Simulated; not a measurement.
# C2H2OS: results and run times by method

C2H2OS (SMILES OC1=CS1) has 6 atoms, and is taken here as neutral and with spin multiplicity 3, which need not be its ground state. A run at the B3LYP5/def2-SVP level (70 basis functions) took 2.4 s, on 2 threads of an Arm Neoverse V1. Every run below took under ten seconds.

Neighbour distances include: C–S 1.77 to 1.89 Å, C–O 1.31 Å, C–C 1.28 Å, O–H 0.97 Å. Single points, run with an electronic-structure code. Settings: unrestricted. Each one ran with 2 threads of an Arm Neoverse V1.

| Method | Basis | Energy (hartree) | Dipole (D) | Wall time | Notes |
| --- | --- | --- | --- | --- | --- |
| B3LYP5 | def2-SVP (70 functions) | −551.28743 | – | 2.4 s | scalar-relativistic |
| CAM-B3LYP | cc-pVDZ (70 functions) | −550.56187 | 2.65 | 5.0 s | also forces |

No cost ratio is given, since the runs differ in settings.

The B3LYP5/def2-SVP run was launched with `dft run in.yaml --threads 2 --pin off --events-out ev --progress --plain --max-ram 4352MiB`.

Each time is the wall time of a single run on a host shared with other jobs, which makes it rough. The program was a development build of December 2026, and later builds may differ in speed. Unless noted, its times include a search for a lower state from other starts. The results hold for the settings shown, and need not be converged.
